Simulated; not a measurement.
# CH6S2Si2: results and run times by method

CH6S2Si2 has 11 atoms, and is taken here as neutral and with spin multiplicity 1. A run at the CCSD(T)/def2-TZVPP level (283 basis functions) needed 2.9 min, on 4 threads of an Intel Xeon Platinum 8259CL (Cascade Lake). Every run below took under five minutes.

Neighbour distances include: S–S 2.07 Å, Si–S 2.14 Å, Si–C 1.88 to 1.90 Å, S–H 1.34 Å. Single points, computed with an electronic-structure code. Hardware for each run: 4 threads of an Intel Xeon Platinum 8259CL (Cascade Lake).

| Method | Basis | Energy (hartree) | Correlation energy (hartree) | HOMO–LUMO gap (eV) | Dipole (D) | Wall time | Notes |
| --- | --- | --- | --- | --- | --- | --- | --- |
| BLYP-D4 | def2-TZVPP (283 functions) | −1417.13408 | – | 2.62 | – | 3.7 s |  |
| revPBE-D4 | def2-TZVPP (283 functions) | −1416.90000 | – | 2.62 | – | 3.5 s |  |
| B97M-V | def2-TZVPP (283 functions) | −1416.79305 | – | 3.02 | – | 13 s |  |
| r²SCAN-D4 | def2-TZVPP (283 functions) | −1417.00962 | – | 2.88 | 1.68 | 8.5 s | also forces |
| CAM-B3LYP-D4 | def2-TZVPP (283 functions) | −1417.15429 | – | 6.74 | – | 9.5 s |  |
| HSE06-D4 | def2-TZVPP (283 functions) | −1416.54934 | – | 3.64 | – | 8.5 s |  |
| PBE0-D4 | def2-TZVPP (283 functions) | −1416.58022 | – | 4.40 | – | 7.0 s |  |
| B2PLYP | def2-TZVPP (283 functions) | −1416.60356 | – | – | – | 12 s | 21 frozen orbitals |
| MP2 | def2-SVPD (170 functions) | −1414.45230 | −0.62398 | – | – | 9.0 s | 21 frozen orbitals; also forces |
| RPA@PBE | def2-TZVPP (283 functions) | −1415.61052 | −1.34221 | – | – | 8.5 s | 21 frozen orbitals |
| CCSD(T) | def2-TZVPP (283 functions) | −1415.20954 | −0.86850 | – | – | 2.9 min | 21 frozen orbitals |

At the same numerical settings on the same kind of machine, B2PLYP/def2-TZVPP took about 3.1 times as long as BLYP-D4/def2-TZVPP, RPA@PBE/def2-TZVPP about 2.3 times and CCSD(T)/def2-TZVPP about 48 times. No ratio to BLYP-D4/def2-TZVPP is drawn for r²SCAN-D4/def2-TZVPP or MP2/def2-SVPD, since the runs differ in settings.

The CCSD(T)/def2-TZVPP run was launched with `dft run in.yaml --threads 4 --pin off --events-out ev --progress --plain --max-ram 10444MiB`.

Each time is the wall time of a single run on a host shared with other jobs, which makes it rough. The times of the program are those of a development build of December 2026. Unless noted, its times include a search for a lower state from other starts. Results belong to these settings; their convergence is not shown here.
